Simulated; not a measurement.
Timings for GaSi2H6I: PBE0, CCSD(T) and more

GaSi2H6I (SMILES [SiH3][Ga]([SiH3])[I]) has 10 atoms, and is taken here as neutral and with spin multiplicity 1. A run at the CCSD(T)/def2-SVP level (124 basis functions) needed 28 s, on 2 threads of an Arm Neoverse V1. Every run below took under a minute.

Neighbour distances: Ga–I 2.55 Å, Ga–Si 2.43 Å, Si–H 1.49 Å. Single points, run with an electronic-structure code. Settings: core potential. Each run used 2 threads of an Arm Neoverse V1.

Method   Basis                       Energy (hartree)  Correlation energy (hartree)  HOMO–LUMO gap (eV)  Dipole (D)  Wall time  Notes
PBE0     def2-TZVPD (253 functions)  −2804.73768       –                             4.51                2.06        19 s       also forces
MP2      def2-TZVPP (266 functions)  −2802.32133       −0.97228                      –                   –           12 s       23 frozen orbitals
CCSD(T)  def2-SVP (124 functions)    −2801.48148       −0.59582                      –                   –           28 s       23 frozen orbitals

No ratio to PBE0/def2-TZVPD is drawn for MP2/def2-TZVPP or CCSD(T)/def2-SVP, since the runs differ in settings.

The CCSD(T)/def2-SVP run was launched with:
    dft run input.yaml --threads 2 --pin off --max-ram 4350MiB --events-out events.jsonl --progress --plain --runs-dir runs

Each time is the wall time of a single run on a host shared with other jobs, which makes it rough. The times of the program are those of a development build of December 2026. Unless noted, its times include a search for a lower state from other starts. The results hold for the settings shown, and need not be converged.
